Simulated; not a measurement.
# The cost of calculations on B26P27

The system is a supercell of composition B26P27. A run at the HSE06 level (53 atoms, 1×1×1 shifted k mesh) finished in 2.7 min, on 8 threads of an Arm Neoverse V1, building on an earlier run.

Cell: 53 atoms, edges of 9.648 Å, angles of 60°, 11.98 Å³ per atom. Single points with forces, computed with an electronic-structure code. Settings: spin-polarised; total moment held. Each one ran with 8 threads of an Arm Neoverse V1.
- r²SCAN (plane waves to 500 eV with PAW (an earlier set); 2×2×2 shifted mesh): 69 s; no gap, largest force 0.155 eV/Å, net moment 1.00 μB
- HSE06 (plane waves to 420 eV with PAW (an earlier set); 1×1×1 shifted mesh; started from an earlier run; also populations, field gradients and analysis of states): 2.7 min; largest force 0.718 eV/Å

No ratio is drawn from the two times, since the runs differ in settings. At one k point in this cell, the results of HSE06 may be off.

The HSE06 run was launched with `dft run input.yaml --threads 8 --pin off --max-ram 18841MiB --backend cpu --events-out ev --progress --plain --runs-dir out`.

Times are wall-clock times, each measured once on a shared host, where other jobs can slow it. The times of the program are those of a development build of December 2026. With spin, its times can include a search for a lower state. The 1×1×1 mesh is coarse, and a denser one would cost more. Results belong to these settings; their convergence is not shown here.
